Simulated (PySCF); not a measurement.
How long does B3LYP take for C3N3Sm?

C3N3Sm has 7 atoms, and is taken here as neutral and with spin multiplicity 1. A run at the B3LYP level (117 basis functions) needed 9.6 s in PySCF, on 2 threads of an Arm Neoverse N1, building on an earlier run. Every run below took under a minute.

Neighbour distances: Sm–N 2.25 Å, C–N 1.19 Å. Single points with forces, run with PySCF 2.14.0. Settings: Sm lcecp-1-SVP with ECP51, N def2-SVP, C def2-SVP (117 functions); density fitting; 5 f electrons in the core, outside the multiplicity; started from an earlier run.

Method  Energy (hartree)  HOMO–LUMO gap (eV)  Wall time  Hardware
PBE     −312.76471        2.79                6.7 s      2 threads, Arm Neoverse V1
TPSS    −313.14270        3.26                15 s       2 threads, Arm Neoverse N1
HF      −311.09728        11.96               5.5 s      2 threads, Arm Neoverse N1
B3LYP   −313.10282        4.61                9.6 s      2 threads, Arm Neoverse N1
ωB97X   −313.01373        9.91                13 s       2 threads, Arm Neoverse N1

No ratio to PBE is drawn for TPSS, B3LYP or ωB97X, since the runs differ in hardware.

The B3LYP run was launched with:
    OMP_NUM_THREADS=2 python run.py

Times are wall-clock times, each measured once on a shared host, where other jobs can slow it. Results belong to these settings; their convergence is not shown here.
